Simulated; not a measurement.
# Timings for CH4NSb: PBE, CCSD(T) and more

CH4NSb (SMILES C#N.[SbH3]) has 7 atoms, and is taken here as neutral and with spin multiplicity 1. A run at the CCSD(T)/def2-TZVPPD level (198 basis functions) finished in 85 s, on 4 threads of an Arm Neoverse N1.

Neighbour distances: C–N 1.14 Å, Sb–H 1.71 to 1.72 Å, C–H 1.07 Å. No bond of normal length joins CHN and SbH3, which come within 3.30 Å. Single points, computed with an electronic-structure code. Settings: core potential. Each one ran with 4 threads of an Arm Neoverse N1.

| Method | Basis | Energy (hartree) | Correlation energy (hartree) | HOMO–LUMO gap (eV) | Wall time | Notes |
| --- | --- | --- | --- | --- | --- | --- |
| BLYP-D4 | def2-TZVPPD (198 functions) | −335.42546 | – | – | 2.2 s |  |
| PBE-D4 | def2-TZVPPD (198 functions) | −335.36893 | – | – | 1.9 s |  |
| B97M-V | def2-TZVPPD (198 functions) | −335.48576 | – | – | 7.5 s |  |
| r²SCAN-D4 | def2-TZVPPD (198 functions) | −335.52761 | – | – | 3.5 s |  |
| B3LYP-D4 | def2-TZVPPD (198 functions) | −335.59039 | – | – | 2.7 s |  |
| PBE0-D4 | def2-TZVPPD (198 functions) | −335.38142 | – | 6.92 | 2.6 s |  |
| ωB97M-V | def2-TZVPPD (198 functions) | −335.41116 | – | – | 8.0 s |  |
| B2PLYP | def2-TZVPPD (198 functions) | −335.21034 | – | – | 5.5 s | 6 frozen orbitals |
| MP2 | def2-QZVPPD (346 functions) | −334.87583 | −0.97613 | – | 13 s | 6 frozen orbitals |
| CCSD(T) | def2-TZVPPD (198 functions) | −334.65327 | −0.75919 | – | 85 s | 6 frozen orbitals |

With matching settings and hardware, ωB97M-V/def2-TZVPPD took about 4.3 times as long as PBE-D4/def2-TZVPPD, B2PLYP/def2-TZVPPD about 3.0 times and CCSD(T)/def2-TZVPPD about 46 times. No ratio to PBE-D4/def2-TZVPPD is drawn for MP2/def2-QZVPPD, since the runs differ in settings.

The CCSD(T)/def2-TZVPPD run was launched with `dft run in.yaml --threads 4 --pin off --events-out ev --progress --plain --max-ram 9574MiB`.

Each time is the wall time of a single run on a host shared with other jobs, which makes it rough. The program was a development build of December 2026, and later builds may differ in speed. Unless noted, its times include a search for a lower state from other starts. Results belong to these settings; their convergence is not shown here.
